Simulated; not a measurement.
# What PBE and HSE06 cost for Mg43Zn53O96

The system is a periodic cell of composition Mg43Zn53O96. A run at the HSE06 level (192 atoms, 1×1×1 k mesh) needed 3.9 min, on one NVIDIA GB300 GPU and 8 threads of an Arm Neoverse V2. Every run below took under five minutes.

Cell: 192 atoms, space group P1, edges of 12.993, 16.910 and 10.335 Å, angles of 90°, 11.83 Å³ per atom. Single points with forces, populations and analysis of states, run with an electronic-structure code. Settings: a 1×1×1 k mesh; no spin polarisation. Hardware for each run: one NVIDIA GB300 GPU and 8 threads of an Arm Neoverse V2.
- PBE (plane waves to 420 eV with PAW): 8.8 s; gap 1.84 eV, largest force 0.205 eV/Å
- r²SCAN (plane waves to 500 eV with PAW): 14 s; gap 2.33 eV, largest force 0.110 eV/Å
- HSE06 (plane waves to 420 eV with PAW): 3.9 min; gap 3.57 eV, largest force 0.171 eV/Å

No ratio to PBE is drawn for r²SCAN or HSE06, because of different settings or a GPU on a shared host. From PBE to HSE06 the gap goes from 1.84 to 3.57 eV.

The HSE06 run was launched with `dft run in.yaml --threads 8 --pin off --max-ram 118750MiB --runs-dir r --events-out ev --progress --plain --backend cuda --devices 0,`.

Times are wall-clock times, each measured once on a shared host, where other jobs can slow it. Other jobs may have used the GPU too. The program was a development build of December 2026, and later builds may differ in speed. Gaps are read on the k mesh, which can miss the band edges. The results hold for the settings shown, and need not be converged.
